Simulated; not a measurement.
K2AgSbI6 at 3 levels of theory: results, times and hardware

The system is a crystal of composition K2AgSbI6. A run at the r²SCAN level (10 atoms, 4×4×4 k mesh) took 78 s, on 2 threads of an Arm Neoverse N1. Every run below took under five minutes.

Cell: 10 atoms, space group Fm-3m, edges of 8.512 Å, angles of 60°, 43.60 Å³ per atom. Single points with forces and stress, computed with an electronic-structure code. Settings: a 4×4×4 k mesh; no spin polarisation.

Method  Basis        Gap (eV)  Pressure (GPa)  Largest force (eV/Å)  Wall time  Hardware                    Notes
PBE     PAW, 500 eV  0.38      0.0             0.007                 66 s       2 threads, Arm Neoverse N1  also Bader charges and fields on a grid
PBEsol  PAW, 420 eV  0.32      −1.3            0.039                 8.9 s      2 threads, Arm Neoverse V2
r²SCAN  PAW, 500 eV  0.60      −0.4            0.040                 78 s       2 threads, Arm Neoverse N1  also Bader charges and fields on a grid

No ratio to PBE is drawn for r²SCAN, since the runs differ in settings. From PBE to r²SCAN the gap goes from 0.38 to 0.60 eV.

The r²SCAN run was launched with:
    dft run input.yaml --threads 2 --pin off --max-ram 4096MiB --backend cpu --events-out ev --progress --plain --runs-dir out

Each time is the wall time of a single run on a shared host, where other jobs can slow it. The times of the program are those of a development build of December 2026. Gaps are read on the k mesh, which can miss the band edges. Results belong to these settings; their convergence is not shown here.
